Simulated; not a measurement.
# The cost of calculations on CH3OSn

CH3OSn (SMILES [CH2]=[Sn][OH]) has 6 atoms, and is taken here as neutral and with spin multiplicity 2. A run at the CCSD(T)/def2-SVP level (69 basis functions) needed 18 s, on 1 thread of an Arm Neoverse V1.

Neighbour distances: Sn–O 2.01 Å, Sn–C 2.18 Å, O–H 0.97 Å, C–H 1.10 Å. Single points, computed with an electronic-structure code. Settings: unrestricted; core potential. Hardware for each run: 1 thread of an Arm Neoverse V1.

| Method | Basis | Energy (hartree) | Correlation energy (hartree) | Dipole (D) | Wall time | Notes |
| --- | --- | --- | --- | --- | --- | --- |
| PBE0 | def2-TZVPD (160 functions) | −329.31521 | – | 2.07 | 11 s | also forces |
| MP2 | def2-TZVPP (154 functions) | −328.54556 | −0.69787 | – | 12 s | 6 frozen orbitals |
| CCSD(T) | def2-SVP (69 functions) | −328.13444 | −0.44254 | – | 18 s | 6 frozen orbitals |

No ratio to PBE0/def2-TZVPD is drawn for MP2/def2-TZVPP or CCSD(T)/def2-SVP, since the runs differ in settings.

Another geometry was used too. Neighbour distances: Sn–O 2.03 Å, Sn–C 2.22 Å, O–H 0.95 Å, C–H 1.09 Å. Single point, computed with an electronic-structure code. Settings: def2-SVP (69 functions); unrestricted; no search from other starts; core potential. r²SCAN-D4 took 3.3 s on 1 thread of an Arm Neoverse V1. Result: energy −329.30396 hartree.

The CCSD(T)/def2-SVP run was launched with `dft run input.yaml --threads 1 --pin off --max-ram 2610MiB --events-out events.jsonl --progress --plain --runs-dir runs`.

Each time is the wall time of a single run on a shared host, where other jobs can slow it. The times of the program are those of a development build of December 2026. Unless noted, its times include a search for a lower state from other starts. Results belong to these settings; their convergence is not shown here.
